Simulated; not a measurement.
# How long does r²SCAN take for CH3NNaSe?

CH3NNaSe has 7 atoms, and is taken here with a charge of −1 and with spin multiplicity 1. A run at the r²SCAN-D4/def2-SVPD level (123 basis functions) needed 2.6 s, on 2 threads of an Arm Neoverse V1. Every run below took under ten seconds.

Neighbour distances include: Na–Se 3.34 Å, C–N 1.14 Å, Se–H 1.37 Å, Na–H 1.61 Å. No bond of normal length joins CHN and NaH2Se, which come within 2.68 Å. Single points, computed with an electronic-structure code. Each one ran with 2 threads of an Arm Neoverse V1.

| Method | Basis | Energy (hartree) | Wall time | Notes |
| --- | --- | --- | --- | --- |
| r²SCAN-D4 | def2-SVPD (123 functions) | −2657.99897 | 2.6 s | no search from other starts |
| HF | STO-3G (40 functions) | −2626.02414 | 0.18 s |  |

No cost ratio is given, since the runs differ in settings.

The r²SCAN-D4/def2-SVPD run was launched with `dft run input.yaml --threads 2 --pin off --max-ram 4350MiB --events-out events.jsonl --progress --plain --runs-dir runs`.

Times are wall-clock times, each measured once on a shared host, where other jobs can slow it. The times of the program are those of a development build of December 2026. Unless noted, its times include a search for a lower state from other starts. The results hold for the settings shown, and need not be converged.
